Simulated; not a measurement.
# CH2BSSi at 2 levels of theory: results, times and hardware

CH2BSSi has 6 atoms, and is taken here with a charge of +1 and with spin multiplicity 1. A run at the r²SCAN-D4/def2-SVP level (74 basis functions) needed 1.6 s, on 1 thread of an Arm Neoverse V2. Every run below took under ten seconds.

Neighbour distances include: C–S 1.53 Å, B–Si 1.85 Å, B–C 1.46 Å, Si–H 1.47 Å. Single points, computed with an electronic-structure code. Hardware for each run: 1 thread of an Arm Neoverse V2.

| Method | Basis | Energy (hartree) | Wall time | Notes |
| --- | --- | --- | --- | --- |
| r²SCAN-D4 | def2-SVP (74 functions) | −751.07591 | 1.6 s | no search from other starts |
| HF | STO-3G (30 functions) | −741.37335 | 0.14 s |  |

No cost ratio is given, since the runs differ in settings.

The r²SCAN-D4/def2-SVP run was launched with `dft run input.yaml --threads 1 --pin off --max-ram 2610MiB --events-out events.jsonl --progress --plain --runs-dir runs`.

Times are wall-clock times, each measured once on a host shared with other jobs, which makes it rough. The times of the program are those of a development build of December 2026. Unless noted, its times include a search for a lower state from other starts. Results belong to these settings; their convergence is not shown here.
